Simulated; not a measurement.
# C7H18BNO at 3 levels of theory: results, times and hardware

C7H18BNO has 28 atoms, and is taken here with a charge of +1 and with spin multiplicity 2. A run at the PBE0-D4/def2-TZVP level (418 basis functions) finished in 36 s, on 4 threads of an Intel Xeon Platinum 8259CL (Cascade Lake). Every run below took under five minutes.

Neighbour distances include: C–O 1.40 Å, B–O 1.47 Å, C–N 1.47 to 1.49 Å, B–N 1.76 Å. Single points, computed with an electronic-structure code. Settings: def2-TZVP (418 functions); unrestricted; no search from other starts. Each one ran with 4 threads of an Intel Xeon Platinum 8259CL (Cascade Lake).
- PBE-D4 (started from an earlier run): 16 s; energy −431.76964 hartree
- HF (started from an earlier run): 2.4 min; energy −429.46778 hartree
- PBE0-D4: 36 s; energy −431.81829 hartree

No ratio to PBE-D4 is drawn for PBE0-D4, since the runs differ in settings.

The PBE0-D4 run was launched with `dft run in.yaml --threads 4 --pin off --events-out ev --progress --plain --max-ram 6963MiB`.

Times are wall-clock times, each measured once on a shared host, where other jobs can slow it. The program was a development build of December 2026, and later builds may differ in speed. The results hold for the settings shown, and need not be converged.
